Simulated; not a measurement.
# The cost of calculations on CH7InMgSi

CH7InMgSi has 11 atoms, and is taken here as neutral and with spin multiplicity 1. A run at the r²SCAN-D4/def2-SVP level (111 basis functions) finished in 2.9 s, on 2 threads of an Arm Neoverse V1. Every run below took under ten seconds.

Neighbour distances include: Mg–In 3.35 Å, Mg–Si 3.11 Å, Si–C 1.87 Å, Mg–C 2.09 Å. Single points, computed with an electronic-structure code. Each run used 2 threads of an Arm Neoverse V1.

| Method | Basis | Energy (hartree) | Wall time | Notes |
| --- | --- | --- | --- | --- |
| r²SCAN-D4 | def2-SVP (111 functions) | −721.78254 | 2.9 s | no search from other starts; core potential |
| HF | STO-3G (57 functions) | −6206.91291 | 0.48 s |  |

No ratio is drawn from the two times, since the runs differ in settings.

The r²SCAN-D4/def2-SVP run was launched with `dft run input.yaml --threads 2 --pin off --max-ram 4350MiB --events-out events.jsonl --progress --plain --runs-dir runs`.

Times are wall-clock times, each measured once on a shared host, where other jobs can slow it. The times of the program are those of a development build of December 2026. Unless noted, its times include a search for a lower state from other starts. Results belong to these settings; their convergence is not shown here.
